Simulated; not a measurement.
CH4OSi at 6 levels of theory: results, times and hardware

CH4OSi has 7 atoms, and is taken here as neutral and with spin multiplicity 1. A run at the CCSD(T)/def2-TZVP level (123 basis functions) needed 15 s, on 1 thread of an Arm Neoverse V1. Every run below took under a minute.

Neighbour distances include: Si–O 1.67 Å, Si–C 1.86 Å, Si–H 1.49 Å, O–H 0.96 Å. Single points, run with an electronic-structure code. Settings: def2-TZVP (123 functions). Each one ran with 1 thread of an Arm Neoverse V1.

Method   Energy (hartree)  Correlation energy (hartree)  Wall time  Notes
PBE      −404.87368        –                             2.1 s
HF       −403.95327        –                             1.1 s
B3LYP    −405.19351        –                             2.7 s
ωB97M-V  −405.10015        –                             9.9 s
MP2      −404.43378        −0.48051                      1.8 s      7 frozen orbitals
CCSD(T)  −404.49347        −0.54020                      15 s       7 frozen orbitals

On like hardware and at like settings, ωB97M-V took about 4.7 times as long as PBE, and MP2 about 0.86 times. A ratio under one can come from fewer iterations or a quieter host. No ratio to PBE is drawn for B3LYP or CCSD(T), since the runs differ in settings. MP2 gives 89 % of the correlation energy of CCSD(T).

The CCSD(T) run was launched with:
    dft run molecule.yaml --threads 1 --pin off --max-ram 3480MiB --events-out events.jsonl --progress --plain --runs-dir runs

Each time is the wall time of a single run on a shared host, where other jobs can slow it. The times of the program are those of a development build of December 2026. Unless noted, its times include a search for a lower state from other starts. The results hold for the settings shown, and need not be converged.
